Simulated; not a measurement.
The cost of calculations on C2H3GeN

C2H3GeN (SMILES C=C=[N+]=[GeH-]) has 7 atoms, and is taken here as neutral and with spin multiplicity 1. A run at the r²SCAN-D4/def2-SVP level (89 basis functions) needed 1.2 s, on 2 threads of an Arm Neoverse V2. Every run below took under ten seconds.

Neighbour distances include: Ge–N 1.78 Å, C–N 1.20 Å, C–C 1.30 Å, Ge–H 1.63 Å. Single points, computed with an electronic-structure code. Each one ran with 2 threads of an Arm Neoverse V2.

Method     Basis                    Energy (hartree)  Wall time  Notes
r²SCAN-D4  def2-SVP (89 functions)  −2209.26816       1.2 s      no search from other starts
HF         STO-3G (36 functions)    −2181.93860       0.12 s

No cost ratio is given, since the runs differ in settings.

The r²SCAN-D4/def2-SVP run was launched with:
    dft run input.yaml --threads 2 --pin off --max-ram 4350MiB --events-out events.jsonl --progress --plain --runs-dir runs

Times are wall-clock times, each measured once on a shared host, where other jobs can slow it. The times of the program are those of a development build of December 2026. Unless noted, its times include a search for a lower state from other starts. Results belong to these settings; their convergence is not shown here.
